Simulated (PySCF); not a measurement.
# Timings for HSeOF5: ωB97X-D and PBE0

HSeOF5 (SMILES O[Se](F)(F)(F)(F)F) has 8 atoms, and is taken here as neutral and with spin multiplicity 1. An NMR calculation at the PBE0/pcSseg-1 level (148 basis functions) finished in 19 s in PySCF, on 1 thread of an Arm Neoverse V1. Every run below took under a minute.

Neighbour distances: Se–F 1.71 to 1.72 Å, Se–O 1.73 Å, O–H 0.97 Å. NMR calculations, run with PySCF 2.14.0 (with in-house routines). Settings: pcSseg-1 (148 functions); density fitting. Each one ran with 1 thread of an Arm Neoverse V1.

| Method | Mean H shielding (ppm) | HOMO–LUMO gap (eV) | Wall time | Notes |
| --- | --- | --- | --- | --- |
| PBE0 | 25.55 | 7.74 | 19 s | also field gradients and fields on a grid |
| ωB97X-D | 25.65 | 11.54 | 17 s |  |

No cost ratio is given, since the runs differ in settings.

Times are wall-clock times, each measured once on a host shared with other jobs, which makes it rough. The results hold for the settings shown, and need not be converged.
